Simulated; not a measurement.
# Timings for C5H8O2: BLYP, CCSD(T) and more

C5H8O2 (SMILES CCC(=O)C=CO) has 15 atoms, and is taken here as neutral and with spin multiplicity 1. A run at the CCSD(T)/def2-SVP level (138 basis functions) took 31 s, on 4 threads of an Arm Neoverse V2. Every run below took under a minute.

Neighbour distances: C–O 1.24 to 1.31 Å, C–C 1.36 to 1.51 Å, O–H 1.01 Å, C–H 1.08 to 1.10 Å. Single points, computed with an electronic-structure code. Each run used 4 threads of an Arm Neoverse V2.

| Method | Basis | Energy (hartree) | Correlation energy (hartree) | HOMO–LUMO gap (eV) | Dipole (D) | Wall time | Notes |
| --- | --- | --- | --- | --- | --- | --- | --- |
| BLYP-D4 | def2-TZVPP (329 functions) | −345.84361 | – | 3.76 | – | 3.9 s |  |
| revPBE-D4 | def2-TZVPP (329 functions) | −345.86921 | – | 3.74 | – | 4.0 s |  |
| B97M-V | def2-TZVPP (329 functions) | −345.89563 | – | 4.26 | – | 17 s |  |
| r²SCAN-D4 | def2-TZVPP (329 functions) | −345.74721 | – | 4.15 | 2.67 | 8.5 s | also forces |
| CAM-B3LYP-D4 | def2-TZVPP (329 functions) | −345.78381 | – | 8.28 | – | 7.0 s |  |
| HSE06-D4 | def2-TZVPP (329 functions) | −345.52624 | – | 5.07 | – | 6.5 s |  |
| PBE0-D4 | def2-TZVPP (329 functions) | −345.54510 | – | 5.85 | – | 6.0 s |  |
| B2PLYP | def2-TZVPP (329 functions) | −345.65637 | – | – | – | 13 s | 7 frozen orbitals |
| MP2 | def2-TZVPP (329 functions) | −345.14726 | −1.29370 | – | – | 9.0 s | 7 frozen orbitals |
| RPA@PBE | def2-TZVPP (329 functions) | −345.83538 | −2.06245 | – | – | 13 s | 7 frozen orbitals |
| CCSD(T) | def2-SVP (138 functions) | −344.59269 | −1.13554 | – | – | 31 s | 7 frozen orbitals |

At the same numerical settings on the same kind of machine, B2PLYP/def2-TZVPP took about 3.4 times as long as BLYP-D4/def2-TZVPP, MP2/def2-TZVPP about 2.3 times and RPA@PBE/def2-TZVPP about 3.2 times. No ratio to BLYP-D4/def2-TZVPP is drawn for r²SCAN-D4/def2-TZVPP or CCSD(T)/def2-SVP, since the runs differ in settings.

The CCSD(T)/def2-SVP run was launched with `dft run in.yaml --threads 4 --pin off --events-out ev --progress --plain --max-ram 11315MiB`.

Times are wall-clock times, each measured once on a shared host, where other jobs can slow it. The times of the program are those of a development build of December 2026. Unless noted, its times include a search for a lower state from other starts. The results hold for the settings shown, and need not be converged.
